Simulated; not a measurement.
How long does G₀W₀@PBE take for B2AsP?

The system is a crystal of composition B2AsP. A run at the G₀W₀@PBE level (4 atoms, 4×4×4 k mesh) finished in 6.1 min, on 2 threads of an Arm Neoverse V2. Every run below took under ten minutes.

Cell: 4 atoms, space group R3m, edges of 5.709 Å, angles of 33.6°, 12.66 Å³ per atom. Single points, computed with an electronic-structure code. Settings: no spin polarisation.

Method      Basis        k mesh  Gap (eV)  Pressure (GPa)  Largest force (eV/Å)  Wall time  Hardware                          Notes
PBE         PAW, 420 eV  6×6×6   1.21      1.8             0.067                 1.4 s      4 threads, Arm Neoverse N1        also forces and stress
r²SCAN      PAW, 500 eV  8×8×8   1.28      0.0             0.005                 8.3 s      2 threads, Arm Neoverse V1        also forces and stress
HSE06       PAW, 420 eV  4×4×4   1.96      −0.9            0.049                 16 s       4 threads, Arm Neoverse N1        also forces and stress
HSE06       PAW, 420 eV  6×6×6   1.89      −1.2            0.012                 57 s       4 threads, Arm Neoverse V2        also forces, stress and bands on a path
PBE0        PAW, 420 eV  6×6×6   2.57      −1.3            0.015                 65 s       2 threads, AMD EPYC 9R45 (Zen 5)  also forces, stress, bands on a path and fields on a grid
G₀W₀@HSE06  PAW, 420 eV  4×4×4   2.13      –               –                     2.7 min    2 threads, Arm Neoverse V2        190 empty bands; screening to 140 eV; contour deformation
G₀W₀@LDA    PAW, 420 eV  4×4×4   1.83      –               –                     1.7 min    2 threads, Arm Neoverse V2        190 empty bands; screening to 140 eV; contour deformation
G₀W₀@PBE    PAW, 420 eV  4×4×4   1.91      –               –                     6.1 min    2 threads, Arm Neoverse V2        349 empty bands; screening to 210 eV; contour deformation

No ratio to PBE is drawn for the higher levels, since the runs differ in hardware or settings. From PBE to HSE06 (6×6×6 mesh) the gap goes from 1.21 to 1.89 eV. The 2.13 eV of G₀W₀@HSE06 is a quasiparticle gap; its starting point has 1.96 eV.

Starting cell: 4 atoms, space group R3m, edges of 5.732 Å, angles of 33.5°, 12.81 Å³ per atom. Relaxation of cell and atoms, computed with an electronic-structure code. Settings: plane waves to 500 eV with PAW; an 8×8×8 k mesh; no spin polarisation. r²SCAN took 10 s on 2 threads of an AMD EPYC 9R45 (Zen 5). Result: relaxed volume 12.66 Å³/atom, gap 1.28 eV.

The G₀W₀@PBE run was launched with:
    dft run input.yaml --threads 2 --pin off --max-ram 3686MiB --backend cpu --events-out ev --progress --plain --runs-dir out

Each time is the wall time of a single run on a host shared with other jobs, which makes it rough. The times of the program are those of a development build of December 2026. Gaps are read on the k mesh, which can miss the band edges. The results hold for the settings shown, and need not be converged.
